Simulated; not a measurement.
# Cd15S17: results and run times by method

The system is a supercell of composition Cd15S17 with a charge of +2 per cell. A run at the HSE06 level (32 atoms, 1×1×1 shifted k mesh) finished in 58 s, on 8 threads of an Intel Xeon 6975P-C (Granite Rapids), building on an earlier run.

Cell: 32 atoms, edges of 8.328, 8.328 and 13.535 Å, angles of 90°, 90° and 120°, 25.40 Å³ per atom. Single points with forces, run with an electronic-structure code. Settings: a 1×1×1 shifted k mesh; no spin polarisation. Each one ran with 8 threads of an Intel Xeon 6975P-C (Granite Rapids).

| Method | Basis | Gap (eV) | Largest force (eV/Å) | Wall time | Notes |
| --- | --- | --- | --- | --- | --- |
| PBE | PAW (an earlier set), 550 eV | 1.31 | 0.015 | 6.9 s |  |
| r²SCAN | PAW (an earlier set), 500 eV | 1.46 | 0.270 | 7.6 s |  |
| HSE06 | PAW (an earlier set), 420 eV | – | 0.619 | 58 s | started from an earlier run; also populations and analysis of states |

No ratio to PBE is drawn for r²SCAN or HSE06, since the runs differ in settings. At one k point in this cell, the results of HSE06 may be off.

The HSE06 run was launched with `dft run input.yaml --threads 8 --pin off --max-ram 18841MiB --backend cpu --events-out ev --progress --plain --runs-dir out`.

Each time is the wall time of a single run on a shared host, where other jobs can slow it. The program was a development build of December 2026, and later builds may differ in speed. Gaps lie between the cell's highest filled and lowest empty level on the k mesh. The 1×1×1 mesh is coarse, and a denser one would cost more. The results hold for the settings shown, and need not be converged.
